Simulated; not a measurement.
# Cd2SeS: results and run times by method

The system is a periodic cell of composition Cd2SeS. A run at the r²SCAN level (96 atoms, 1×1×1 shifted k mesh) finished in 10 s, on one NVIDIA GB200 GPU and 8 threads of an Arm Neoverse V2. Every run below took under a minute.

Cell: 96 atoms, space group P1, edges of 12.632, 14.586 and 13.731 Å, angles of 90°, 26.35 Å³ per atom. Single point with forces, populations and analysis of states, computed with an electronic-structure code. Settings: plane waves to 500 eV with PAW; a 1×1×1 shifted k mesh; no spin polarisation; symmetry off. r²SCAN took 10 s on one NVIDIA GB200 GPU and 8 threads of an Arm Neoverse V2. Result: gap 2.27 eV, largest force 0.022 eV/Å.

Starting cell: 96 atoms, space group P1, edges of 12.639, 14.594 and 13.731 Å, angles of 90°, 26.38 Å³ per atom. Relaxation of the atoms and part of the cell, run with an electronic-structure code. Further output: populations. Settings: plane waves to 420 eV with PAW; a 1×1×1 shifted k mesh; no spin polarisation; symmetry off. PBEsol took 8.5 s on one NVIDIA GB200 GPU and 8 threads of an Arm Neoverse V2. Result: relaxed volume 26.35 Å³/atom, gap 1.76 eV.

The r²SCAN run was launched with `dft run in.yaml --threads 8 --pin off --max-ram 118750MiB --runs-dir r --events-out ev --progress --plain --backend cuda --devices 0, --max-vram 170GiB`.

Times are wall-clock times, each measured once on a shared host, where other jobs can slow it. Other jobs may have used the GPU too. The program was a development build of December 2026, and later builds may differ in speed. Gaps are read on the k mesh, which can miss the band edges. Results belong to these settings; their convergence is not shown here.
